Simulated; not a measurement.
# Ga10Sb10H28 at 2 levels of theory: results, times and hardware

Ga10Sb10H28 has 48 atoms, and is taken here with a charge of +1 and with spin multiplicity 2. A run at the PBE0-D4/def2-TZVP level (1148 basis functions) needed 34 s, on one NVIDIA H100 GPU and 11 threads of an AMD EPYC 7R13 (Zen 3).

Neighbour distances: Ga–Sb 2.64 to 2.73 Å, Sb–H 1.72 Å, Ga–H 1.57 to 1.59 Å. Single points, computed with an electronic-structure code. Settings: def2-TZVP (1148 functions); unrestricted; no search from other starts; density fitting; core potential. Each one ran with one NVIDIA H100 GPU and 11 threads of an AMD EPYC 7R13 (Zen 3).
- PBE-D4 (started from an earlier run): 17 s; energy −21665.16967 hartree
- PBE0-D4: 34 s; energy −21665.70154 hartree

No cost ratio is given, since the runs differ in settings.

The PBE0-D4 run was launched with `dft run in.yaml --threads 11 --pin off --events-out ev --progress --plain --max-ram 174080MiB --backend cuda --devices 0, --max-vram 75GiB`.

Each time is the wall time of a single run on a shared host, where other jobs can slow it. The times of the program are those of a development build of December 2026. The results hold for the settings shown, and need not be converged.
